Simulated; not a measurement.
# What HF and r²SCAN cost for CHAlOS

CHAlOS (SMILES S=[C]1[O][AlH]1) has 5 atoms, and is taken here as neutral and with spin multiplicity 1. A run at the r²SCAN-D4/def2-SVP level (69 basis functions) took 2.2 s, on 1 thread of an Arm Neoverse V1. Every run below took under ten seconds.

Neighbour distances include: C–S 1.59 Å, Al–O 1.93 Å, Al–C 1.98 Å, C–O 1.25 Å. Single points, run with an electronic-structure code. Hardware for each run: 1 thread of an Arm Neoverse V1.

| Method | Basis | Energy (hartree) | Wall time | Notes |
| --- | --- | --- | --- | --- |
| r²SCAN-D4 | def2-SVP (69 functions) | −754.10837 | 2.2 s | no search from other starts |
| HF | STO-3G (29 functions) | −743.90281 | 0.16 s |  |

No ratio is drawn from the two times, since the runs differ in settings.

The r²SCAN-D4/def2-SVP run was launched with `dft run input.yaml --threads 1 --pin off --max-ram 2610MiB --events-out events.jsonl --progress --plain --runs-dir runs`.

Each time is the wall time of a single run on a shared host, where other jobs can slow it. The times of the program are those of a development build of December 2026. Unless noted, its times include a search for a lower state from other starts. Results belong to these settings; their convergence is not shown here.
